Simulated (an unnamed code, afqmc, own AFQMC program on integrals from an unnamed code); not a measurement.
# What PBE and CCSD(T) cost for TiCl

TiCl has 2 atoms, and is taken here as neutral and with spin multiplicity 4, which need not be its ground state. A run at the CCSD(T)/def2-QZVPP level (163 basis functions) took 43 s in the unnamed code, on one NVIDIA H100 GPU and 2 threads of an AMD EPYC 7R13 (Zen 3).

No bond of normal length joins Ti and Cl, which come within 3.28 Å. Single points, run with the unnamed code. Settings: unrestricted.

| Method | Basis | Energy (hartree) | Correlation energy (hartree) | Wall time | Hardware | Notes |
| --- | --- | --- | --- | --- | --- | --- |
| BLYP | def2-QZVPP (163 functions) | −1309.65907 | – | 43 s | 1 × NVIDIA H100 + 2 threads, AMD EPYC 7R13 (Zen 3) |  |
| PBE | def2-QZVPP (163 functions) | −1309.21285 | – | 32 s | 1 × NVIDIA H100 + 2 threads, AMD EPYC 7R13 (Zen 3) |  |
| B97M-V | def2-QZVPP (163 functions) | −1309.29768 | – | 23 s | 1 × NVIDIA H100 + 2 threads, AMD EPYC 7R13 (Zen 3) |  |
| r²SCAN | def2-QZVPP (163 functions) | −1309.56859 | – | 31 s | 1 × NVIDIA H100 + 2 threads, AMD EPYC 7R13 (Zen 3) |  |
| HF | def2-QZVPP (163 functions) | −1307.98135 | – | 62 s | 1 thread, AMD EPYC 7R13 (Zen 3) |  |
| B3LYP | def2-QZVPP (163 functions) | −1309.66428 | – | 27 s | 1 × NVIDIA H100 + 2 threads, AMD EPYC 7R13 (Zen 3) |  |
| PBE0 | def2-QZVPP (163 functions) | −1309.27545 | – | 9.5 s | 1 × NVIDIA H100 + 2 threads, AMD EPYC 7R13 (Zen 3) |  |
| ωB97M-V | def2-QZVPP (163 functions) | −1309.54577 | – | 36 s | 1 × NVIDIA H100 + 2 threads, AMD EPYC 7R13 (Zen 3) |  |
| B2PLYP | def2-QZVPP (163 functions) | −1309.25614 | – | 24 s | 1 × NVIDIA H100 + 2 threads, AMD EPYC 7R13 (Zen 3) | 14 frozen orbitals |
| MP2 | def2-SVP (49 functions) | −1307.96543 | −0.29445 | 16 s | 1 thread, Arm Neoverse V1 | no frozen orbitals; also forces |
| RPA@PBE | def2-SVP (49 functions) | −1307.93944 | −0.32847 | 22 s | 1 thread, Arm Neoverse V1 | 14 frozen orbitals |
| CCSD(T) | def2-QZVPP (163 functions) | −1308.25327 | −0.27189 | 43 s | 1 × NVIDIA H100 + 2 threads, AMD EPYC 7R13 (Zen 3) | 14 frozen orbitals |
| CCSDT(Q) | def2-SVP (49 functions) | −1307.83658 | −0.16559 | 2.4 min | 1 thread, Arm Neoverse V1 | 14 frozen orbitals |

No ratio to PBE/def2-QZVPP is drawn for the higher levels, because of different hardware or settings or searches for a lower state.

The geometry is the same as above. Single point, run with afqmc (an in-house AFQMC program). Settings: def2-SVP (49 functions); unrestricted; 11 correlated electrons; integrals made beforehand. AFQMC/CISD (phaseless, with the CISD trial state; statistical error 0.08 millihartree) result: energy −1307.83548 hartree.

The CCSD(T)/def2-QZVPP run was launched with `dft run in.yaml --threads 2 --pin off --events-out ev --progress --plain --max-ram 24576MiB --backend cuda --devices 0, --max-vram 18GiB`.

Each time is the wall time of a single run on a shared host, where other jobs can slow it. Other jobs may have used the GPU too. The unnamed code was a development build of December 2026, and later builds may differ in speed. Unless noted, its times include a search for a lower state from other starts. The results hold for the settings shown, and need not be converged.
